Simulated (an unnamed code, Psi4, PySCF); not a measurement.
# CCl3 at 14 levels of theory: results, times and hardware

CCl3 (SMILES Cl[C](Cl)Cl) has 4 atoms, and is taken here as neutral and with spin multiplicity 2.

Neighbour distances: C–Cl 1.71 Å. Single points, computed with PySCF 2.14.0. Settings: STO-6G (32 functions); unrestricted. Hardware for each run: 1 thread of an Arm Neoverse V1.

| Method | Energy (hartree) | Correlation energy (hartree) | Dipole (D) | Wall time | Notes |
| --- | --- | --- | --- | --- | --- |
| PBE | −1413.13146 | – | 0.06 | 8.7 s |  |
| SVWN5 | −1408.79989 | – | 0.08 | 5.4 s |  |
| r²SCAN | −1413.75604 | – | 0.04 | 12 s |  |
| B3LYP | −1413.75852 | – | 0.01 | 9.3 s |  |
| M06-2X | −1413.67242 | – | 0.06 | 14 s |  |
| PBE0 | −1413.32753 | – | 0.05 | 8.7 s |  |
| B2PLYP | −1413.20722 | – | – | 9.6 s | 16 frozen orbitals |
| MP2 | −1411.72850 | −0.06773 | – | 1.7 s | 16 frozen orbitals |
| CISD | −1411.74314 | −0.08237 | – | 1.6 s | 16 frozen orbitals |
| CCSD(T) | −1411.74785 | −0.08708 | – | 1.9 s | 16 frozen orbitals |
| CCSDT | −1411.74847 | −0.08770 | – | 4.5 s | 16 frozen orbitals |

On like hardware and at like settings, PBE0 took about as long as PBE, B2PLYP about 1.1 times as long and CCSDT about 0.52 times as long. A ratio under one can come from fewer iterations or a quieter host. No ratio to PBE is drawn for MP2, CISD or CCSD(T), because of a very short run. CCSDT lies 0.62 millihartree below CCSD(T).

Neighbour distances at the start: C–Cl 1.73 Å. Geometry optimisations, computed with the unnamed code. Settings: unrestricted.

| Method | Basis | Energy (hartree) | Dipole (D) | Hardware |
| --- | --- | --- | --- | --- |
| PBE-D4 | def2-SVP (68 functions) | −1417.57205 | 0.32 | 2 threads, Intel Xeon 6975P-C (Granite Rapids) |
| r²SCAN-D4 | def2-TZVPP (157 functions) | −1418.59055 | 0.14 | 4 threads, Arm Neoverse N1 |
| B3LYP-D4 | def2-TZVPP (157 functions) | −1418.74615 | 0.16 | 4 threads, Arm Neoverse N1 |

No ratio to PBE-D4/def2-SVP is drawn for r²SCAN-D4/def2-TZVPP or B3LYP-D4/def2-TZVPP, since the runs differ in hardware and settings.

Neighbour distances: C–Cl 1.71 Å. Single points, run with Psi4 1.11. Settings: unrestricted.

| Method | Basis | Energy (hartree) | Correlation energy (hartree) | Dipole (D) | Hardware | Notes |
| --- | --- | --- | --- | --- | --- | --- |
| PBE | 6-311+G** (112 functions) | −1418.07617 | – | 0.23 | 1 thread, Intel Xeon Platinum 8488C (Sapphire Rapids) | also forces |
| B3LYP | def2-SVPD (101 functions) | −1418.23476 | – | 0.13 | 1 thread, Intel Xeon 6975P-C (Granite Rapids) |  |
| MP2 | cc-pVTZ (132 functions) | −1417.07845 | −0.70137 | – | 1 thread, Intel Xeon 6975P-C (Granite Rapids) | 16 frozen orbitals |

No ratio to PBE/6-311+G** is drawn for B3LYP/def2-SVPD or MP2/cc-pVTZ, since the runs differ in hardware and settings.

The MP2/cc-pVTZ run was launched with `psi4 -i calc.inp -o calc.out -n 1`.

Each time is the wall time of a single run on a host shared with other jobs, which makes it rough. The results hold for the settings shown, and need not be converged.
